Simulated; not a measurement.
# GaAlAs2: results and run times by method

The system is a crystal of composition GaAlAs2. A run at the r²SCAN level (4 atoms, 12×12×4 k mesh) needed 32 s, on 1 thread of an Intel Xeon Platinum 8488C (Sapphire Rapids), building on an earlier run. Every run below took under five minutes.

Cell: 4 atoms, space group P3m1, edges of 4.046, 4.046 and 6.660 Å, angles of 90°, 90° and 120°, 23.60 Å³ per atom. Single points, run with an electronic-structure code. Settings: no spin polarisation. Hardware for each run: 1 thread of an Intel Xeon Platinum 8488C (Sapphire Rapids).

| Method | Basis | k mesh | Gap (eV) | Pressure (GPa) | Largest force (eV/Å) | Wall time | Notes |
| --- | --- | --- | --- | --- | --- | --- | --- |
| PBE | PAW, 420 eV | 6×6×4 | 0.60 | 0.0 | 0.009 | 4.0 s | also forces and stress |
| r²SCAN | PAW, 500 eV | 12×12×4 | 1.03 | – | – | 32 s | started from an earlier run; also analysis of states |

No ratio is drawn from the two times, since the runs differ in settings.

Starting cell: 4 atoms, space group P3m1, edges of 3.632, 3.632 and 5.885 Å, angles of 90°, 90° and 120°, 16.81 Å³ per atom. Relaxation of cell and atoms, computed with an electronic-structure code. Settings: plane waves to 500 eV with PAW; a 6×6×4 k mesh; no spin polarisation. r²SCAN took 62 s on 1 thread of an Intel Xeon Platinum 8375C (Ice Lake). Result: relaxed volume 22.80 Å³/atom, gap 1.22 eV.

The r²SCAN (single point) run was launched with `dft run input.yaml --threads 1 --pin off --max-ram 3072MiB --backend cpu --events-out ev --progress --plain --runs-dir out`.

Each time is the wall time of a single run on a host shared with other jobs, which makes it rough. The times of the program are those of a development build of December 2026. Gaps are read on the k mesh, which can miss the band edges. The results hold for the settings shown, and need not be converged.
